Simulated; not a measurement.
# W2NF2 at 2 levels of theory: results, times and hardware

The system is a slab of composition W2NF2. A run at the r²SCAN level (5 atoms, 15×15×1 k mesh) took 1.8 min, on 1 thread of an Arm Neoverse N1.

Cell: 5 atoms, edges of 2.989, 2.989 and 34.000 Å, angles of 90°, 90° and 120°. Single points with forces, stress, bands on a path, populations and fields on a grid, computed with an electronic-structure code. Settings: a 15×15×1 k mesh; no spin polarisation. Each one ran with 1 thread of an Arm Neoverse N1.
- PBE-D3(BJ) (plane waves to 420 eV with PAW; also DOS and Bader charges): 2.9 min; no gap, largest force 0.001 eV/Å
- r²SCAN (plane waves to 500 eV with PAW): 1.8 min; no gap, largest force 0.329 eV/Å

No ratio is drawn from the two times, since the runs differ in settings.

The r²SCAN run was launched with `dft run input.yaml --threads 1 --pin off --max-ram 3072MiB --backend cpu --events-out ev --progress --plain --runs-dir out`.

Each time is the wall time of a single run on a host shared with other jobs, which makes it rough. The program was a development build of December 2026, and later builds may differ in speed. Results belong to these settings; their convergence is not shown here.
